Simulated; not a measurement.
# What HF and r²SCAN cost for CH2LiS

CH2LiS has 5 atoms, and is taken here with a charge of −1 and with spin multiplicity 1. A run at the r²SCAN-D4/def2-SVPD level (75 basis functions) finished in 4.2 s, on 1 thread of an AMD EPYC (Zen 3).

Neighbour distances: C–S 1.54 Å, Li–S 2.47 Å, Li–C 2.35 Å, Li–H 1.48 to 1.78 Å. Single points, run with an electronic-structure code. Each one ran with 1 thread of an AMD EPYC (Zen 3).

| Method | Basis | Energy (hartree) | Wall time | Notes |
| --- | --- | --- | --- | --- |
| r²SCAN-D4 | def2-SVPD (75 functions) | −444.68969 | 4.2 s | no search from other starts |
| HF | STO-3G (21 functions) | −438.81934 | 0.55 s |  |

No ratio is drawn from the two times, since the runs differ in settings.

The r²SCAN-D4/def2-SVPD run was launched with `dft run input.yaml --threads 1 --pin off --max-ram 2610MiB --events-out events.jsonl --progress --plain --runs-dir runs`.

Each time is the wall time of a single run on a shared host, where other jobs can slow it. The times of the program are those of a development build of December 2026. Unless noted, its times include a search for a lower state from other starts. Results belong to these settings; their convergence is not shown here.
